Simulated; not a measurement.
# The cost of calculations on HSeO2

HSeO2 has 4 atoms, and is taken here as neutral and with spin multiplicity 2. A run at the CCSD(T)/def2-TZVPP level (124 basis functions) needed 25 s, on 2 threads of an Arm Neoverse V2. Every run below took under a minute.

Neighbour distances: Se–O 1.75 Å, O–O 1.43 Å, O–H 0.97 Å. Single points, run with an electronic-structure code. Settings: def2-TZVPP (124 functions); unrestricted. Each run used 2 threads of an Arm Neoverse V2.

| Method | Energy (hartree) | Correlation energy (hartree) | Wall time | Notes |
| --- | --- | --- | --- | --- |
| PBE-D4 | −2552.03503 | – | 3.2 s |  |
| r²SCAN-D4 | −2552.45031 | – | 9.0 s |  |
| B3LYP-D4 | −2552.57087 | – | 2.8 s |  |
| PBE0-D4 | −2552.08893 | – | 2.9 s |  |
| ωB97M-V | −2552.35429 | – | 13 s |  |
| CCSD(T) | −2550.83879 | −0.77032 | 25 s | 11 frozen orbitals |

No ratio to PBE-D4 is drawn for the higher levels, because of different settings or searches for a lower state.

The CCSD(T) run was launched with `dft run in.yaml --threads 2 --pin off --events-out ev --progress --plain --max-ram 4352MiB`.

Each time is the wall time of a single run on a shared host, where other jobs can slow it. The times of the program are those of a development build of December 2026. Unless noted, its times include a search for a lower state from other starts. The results hold for the settings shown, and need not be converged.
